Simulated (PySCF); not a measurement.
How long does PBE0 take for C2H6NaOS?

C2H6NaOS has 11 atoms, and is taken here with a charge of +1 and with spin multiplicity 1. A run at the PBE0-D3(BJ)/def2-TZVP level (198 basis functions) took 13 s in PySCF, on 1 thread of an Arm Neoverse N1.

Neighbour distances: S–O 1.54 Å, C–S 1.79 to 1.80 Å, Na–O 2.06 Å, C–H 1.10 Å. Single points, computed with PySCF 2.14.0 (with in-house routines). Settings: def2-TZVP (198 functions); density fitting. Hardware for each run: 1 thread of an Arm Neoverse N1.

Method         Energy (hartree)  HOMO–LUMO gap (eV)  Wall time
r²SCAN-D3(BJ)  −715.29706        5.40                43 s
HF             −713.39266        11.23               4.2 s
M06-2X         −715.31433        7.78                31 s
PBE0-D3(BJ)    −715.02305        6.39                13 s

With matching settings and hardware, M06-2X took about 0.72 times as long as r²SCAN-D3(BJ). A ratio under one can come from fewer iterations or a quieter host. No ratio to r²SCAN-D3(BJ) is drawn for PBE0-D3(BJ), since the runs differ in settings.

Each time is the wall time of a single run on a host shared with other jobs, which makes it rough. The results hold for the settings shown, and need not be converged.
